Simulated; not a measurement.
# Timings for C4H4N2O2: r²SCAN, CCSD(T) and more

C4H4N2O2 (SMILES O=Cc1cn(O)cn1) has 12 atoms, and is taken here as neutral and with spin multiplicity 1. A run at the CCSD(T)/def2-SVP level (132 basis functions) needed 2.6 min, on 2 threads of an AMD EPYC (Zen 3). Every run below took under five minutes.

Neighbour distances include: N–O 1.37 Å, C–O 1.21 Å, C–N 1.31 to 1.38 Å, C–C 1.39 to 1.47 Å. Single points, run with an electronic-structure code. Each one ran with 2 threads of an AMD EPYC (Zen 3).
- MP2 (def2-TZVPP, 304 functions; 8 frozen orbitals): 67 s; energy −413.98746 hartree, correlation energy −1.48668 hartree
- CCSD(T) (def2-SVP, 132 functions; 8 frozen orbitals): 2.6 min; energy −413.29960 hartree, correlation energy −1.27888 hartree

No cost ratio is given, since the runs differ in settings.

Another geometry was used too. Neighbour distances include: N–O 1.38 Å, C–O 1.21 Å, C–N 1.30 to 1.37 Å, C–C 1.39 to 1.45 Å. Single point, computed with an electronic-structure code. Settings: def2-SVP (132 functions); no search from other starts. r²SCAN-D4 took 11 s on 2 threads of an AMD EPYC (Zen 3). Result: energy −414.17497 hartree, HOMO–LUMO gap 3.80 eV.

The CCSD(T)/def2-SVP run was launched with `dft run input.yaml --threads 2 --pin off --max-ram 5220MiB --events-out events.jsonl --progress --plain --runs-dir runs`.

Times are wall-clock times, each measured once on a host shared with other jobs, which makes it rough. The program was a development build of December 2026, and later builds may differ in speed. Unless noted, its times include a search for a lower state from other starts. Results belong to these settings; their convergence is not shown here.
